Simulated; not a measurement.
# BSiHO at 13 levels of theory: results, times and hardware

BSiHO has 4 atoms, and is taken here with a charge of +1 and with spin multiplicity 4, which need not be its ground state. A run at the CCSD(T)/def2-QZVPP level (214 basis functions) took 44 s, on 4 threads of an Arm Neoverse V2. Every run below took under a minute.

Neighbour distances: Si–O 1.90 Å, B–Si 2.09 Å, B–O 1.28 Å, B–H 1.18 Å. Single points, run with an electronic-structure code. Settings: unrestricted.

| Method | Basis | Energy (hartree) | Correlation energy (hartree) | Wall time | Hardware | Notes |
| --- | --- | --- | --- | --- | --- | --- |
| PBE | cc-pVDZ (51 functions) | −389.45078 | – | 1.2 s | 1 thread, Arm Neoverse V2 |  |
| revPBE | cc-pVDZ (51 functions) | −389.63429 | – | 1.2 s | 1 thread, Arm Neoverse V2 |  |
| r²SCAN | cc-pVDZ (51 functions) | −389.64291 | – | 3.1 s | 1 thread, Arm Neoverse V2 |  |
| HF | cc-pVDZ (51 functions) | −388.67797 | – | 0.84 s | 1 thread, Arm Neoverse V2 |  |
| B3LYP | cc-pVDZ (51 functions) | −389.73010 | – | 1.6 s | 1 thread, Arm Neoverse V2 |  |
| PBE0 | cc-pVDZ (51 functions) | −389.47828 | – | 1.7 s | 1 thread, Arm Neoverse V2 |  |
| ωB97M-V | cc-pVDZ (51 functions) | −389.65690 | – | 7.5 s | 1 thread, Arm Neoverse V2 |  |
| B2PLYP | cc-pVDZ (51 functions) | −389.49899 | – | 2.5 s | 1 thread, Arm Neoverse V2 | 7 frozen orbitals |
| MP2 | cc-pVDZ (51 functions) | −388.96342 | −0.28545 | 1.1 s | 1 thread, Arm Neoverse V2 | 7 frozen orbitals |
| RPA@PBE | cc-pVDZ (51 functions) | −389.13673 | −0.49323 | 1.8 s | 1 thread, Arm Neoverse V2 | 7 frozen orbitals |
| BCCD | cc-pVDZ (51 functions) | −388.98361 | −0.30564 | 4.9 s | 1 thread, Arm Neoverse V2 | 7 frozen orbitals |
| CCSD(T) | cc-pVDZ (51 functions) | −388.99635 | −0.31838 | 4.9 s | 1 thread, Arm Neoverse V2 | 7 frozen orbitals |
| CCSD(T) | def2-TZVPP (118 functions) | −389.11327 | −0.38973 | 16 s | 1 × NVIDIA H100 + 2 threads, AMD EPYC 7R13 (Zen 3) | 7 frozen orbitals |
| CCSD(T) | def2-QZVPP (214 functions) | −389.15182 | −0.41478 | 44 s | 4 threads, Arm Neoverse V2 | 7 frozen orbitals |
| CCSDT(Q) | cc-pVDZ (51 functions) | −388.99874 | −0.32076 | 53 s | 1 thread, Arm Neoverse V2 | 7 frozen orbitals |

No ratio to PBE/cc-pVDZ is drawn for the higher levels, because of different hardware or settings or searches for a lower state. CCSDT(Q)/cc-pVDZ lies 2.39 millihartree below CCSD(T)/cc-pVDZ.

The CCSD(T)/def2-QZVPP run was launched with `dft run in.yaml --threads 4 --pin off --events-out ev --progress --plain --max-ram 9574MiB`.

Each time is the wall time of a single run on a host shared with other jobs, which makes it rough. Other jobs may have used the GPU too. The times of the program are those of a development build of December 2026. Unless noted, its times include a search for a lower state from other starts. The results hold for the settings shown, and need not be converged.
